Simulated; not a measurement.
# C5H6BPS: results and run times by method

C5H6BPS (SMILES Bc1ccpcc1S) has 14 atoms, and is taken here as neutral and with spin multiplicity 1. A run at the r²SCAN-D4/def2-SVP level (150 basis functions) needed 7.5 s, on 2 threads of an Intel Xeon at 2.5 GHz (Skylake/Cascade Lake). Every run below took under ten seconds.

Neighbour distances include: C–S 1.77 Å, C–P 1.73 to 1.74 Å, C–C 1.37 to 1.41 Å, B–C 1.54 Å. Single points, run with an electronic-structure code. Each run used 2 threads of an Intel Xeon at 2.5 GHz (Skylake/Cascade Lake).

| Method | Basis | Energy (hartree) | HOMO–LUMO gap (eV) | Wall time | Notes |
| --- | --- | --- | --- | --- | --- |
| r²SCAN-D4 | def2-SVP (150 functions) | −957.92982 | 2.57 | 7.5 s | no search from other starts |
| HF | STO-3G (54 functions) | −944.93477 | – | 1.6 s |  |

No ratio is drawn from the two times, since the runs differ in settings.

The r²SCAN-D4/def2-SVP run was launched with `dft run input.yaml --threads 2 --pin off --max-ram 5220MiB --events-out events.jsonl --progress --plain --runs-dir runs`.

Each time is the wall time of a single run on a host shared with other jobs, which makes it rough. The program was a development build of December 2026, and later builds may differ in speed. Unless noted, its times include a search for a lower state from other starts. Results belong to these settings; their convergence is not shown here.
